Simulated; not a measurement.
# How long does PBE0 take for AlSi5?

AlSi5 has 6 atoms, and is taken here with a charge of −1 and with spin multiplicity 1. A run at the PBE0-D4/def2-TZVPD level (258 basis functions) finished in 6.5 s, on 4 threads of an Arm Neoverse V2.

Neighbour distances: Si–Si 2.34 to 2.74 Å, Al–Si 2.45 to 2.75 Å. Single points, run with an electronic-structure code. Settings: def2-TZVPD (258 functions); no search from other starts. Each run used 4 threads of an Arm Neoverse V2.
- PBE-D4 (started from an earlier run): 3.8 s; energy −1689.18191 hartree, HOMO–LUMO gap 1.02 eV
- r²SCAN-D4 (started from an earlier run): 9.0 s; energy −1689.85742 hartree, HOMO–LUMO gap 1.15 eV
- PBE0-D4: 6.5 s; energy −1689.31231 hartree, HOMO–LUMO gap 2.34 eV

No ratio to PBE-D4 is drawn for r²SCAN-D4 or PBE0-D4, because of different settings or a start from an earlier run.

The PBE0-D4 run was launched with `dft run in.yaml --threads 4 --pin off --events-out ev --progress --plain --max-ram 4787MiB`.

Times are wall-clock times, each measured once on a host shared with other jobs, which makes it rough. The times of the program are those of a development build of December 2026. Results belong to these settings; their convergence is not shown here.
